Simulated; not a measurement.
# The cost of calculations on Al9P9H24

Al9P9H24 has 42 atoms, and is taken here as neutral and with spin multiplicity 1. A run at the PBE0-D4/def2-TZVP level (810 basis functions) finished in 17 s, on one NVIDIA H100 GPU and 2 threads of an AMD EPYC 7R13 (Zen 3), building on an earlier run. Every run below took under a minute.

Neighbour distances: Al–P 2.39 to 2.48 Å, P–H 1.43 Å, Al–H 1.60 Å. Single points, computed with an electronic-structure code. Settings: def2-TZVP (810 functions); no search from other starts; density fitting; started from an earlier run. Hardware for each run: one NVIDIA H100 GPU and 2 threads of an AMD EPYC 7R13 (Zen 3).

| Method | Energy (hartree) | HOMO–LUMO gap (eV) | Dipole (D) | Wall time | Notes |
| --- | --- | --- | --- | --- | --- |
| PBE-D4 | −5266.51997 | 3.85 | 3.57 | 17 s | also forces |
| r²SCAN-D4 | −5268.69538 | 4.23 | 3.70 | 17 s | also forces |
| PBE0-D4 | −5267.02782 | 5.60 | – | 17 s |  |

No ratio to PBE-D4 is drawn for r²SCAN-D4 or PBE0-D4, because of different settings or a start from an earlier run. A busy host probably lengthened the runs of PBE-D4 and PBE0-D4.

The PBE0-D4 run was launched with `dft run in.yaml --threads 2 --pin off --events-out ev --progress --plain --max-ram 32768MiB --backend cuda --devices 0, --max-vram 18GiB`.

Each time is the wall time of a single run on a host shared with other jobs, which makes it rough. Other jobs may have used the GPU too. The times of the program are those of a development build of December 2026. The results hold for the settings shown, and need not be converged.
